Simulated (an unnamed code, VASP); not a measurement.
# What HSE06 cost for Y6N6

The system is a slab of composition Y6N6. A run at the HSE06 level (12 atoms, 4×4×1 k mesh) needed 76 s in the unnamed code, on 7 threads of an Arm Neoverse V2.

Cell: 12 atoms, edges of 3.434, 3.434 and 25.141 Å, angles of 90°. Single point with forces, populations and analysis of states, run with the unnamed code. Settings: plane waves to 420 eV with PAW; a 4×4×1 k mesh; no spin polarisation. HSE06 took 76 s on 7 threads of an Arm Neoverse V2. Result: gap 1.10 eV, largest force 0.155 eV/Å.

The cell is the same as above. Single point with forces and stress, run with VASP 6.6.1. Settings: plane waves to 520 eV with PAW (N, Y_sv); a 6×6×1 k mesh; no spin polarisation. PBEsol result: gap 0.17 eV, largest force 0.025 eV/Å.

Each time is the wall time of a single run on a host shared with other jobs, which makes it rough. The times of the unnamed code are those of a development build of December 2026. Gaps lie between the cell's highest filled and lowest empty level on the k mesh. The results hold for the settings shown, and need not be converged.
